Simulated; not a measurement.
C2H7BMg: results and run times by method

C2H7BMg has 11 atoms, and is taken here as neutral and with spin multiplicity 1. A run at the r²SCAN-D4/def2-SVP level (95 basis functions) took 1.8 s, on 2 threads of an Arm Neoverse V1.

Neighbour distances include: Mg–C 2.64 Å, Mg–B 2.47 Å, B–C 1.39 to 1.53 Å, Mg–H 1.65 Å. Single points, run with an electronic-structure code. Each run used 2 threads of an Arm Neoverse V1.

Method     Basis                    Energy (hartree)  Wall time  Notes
r²SCAN-D4  def2-SVP (95 functions)  −305.01331        1.8 s      no search from other starts
HF         STO-3G (31 functions)    −300.22583        0.12 s

No ratio is drawn from the two times, since the runs differ in settings.

The r²SCAN-D4/def2-SVP run was launched with:
    dft run input.yaml --threads 2 --pin off --max-ram 4350MiB --events-out events.jsonl --progress --plain --runs-dir runs

Each time is the wall time of a single run on a host shared with other jobs, which makes it rough. The times of the program are those of a development build of December 2026. Unless noted, its times include a search for a lower state from other starts. The results hold for the settings shown, and need not be converged.
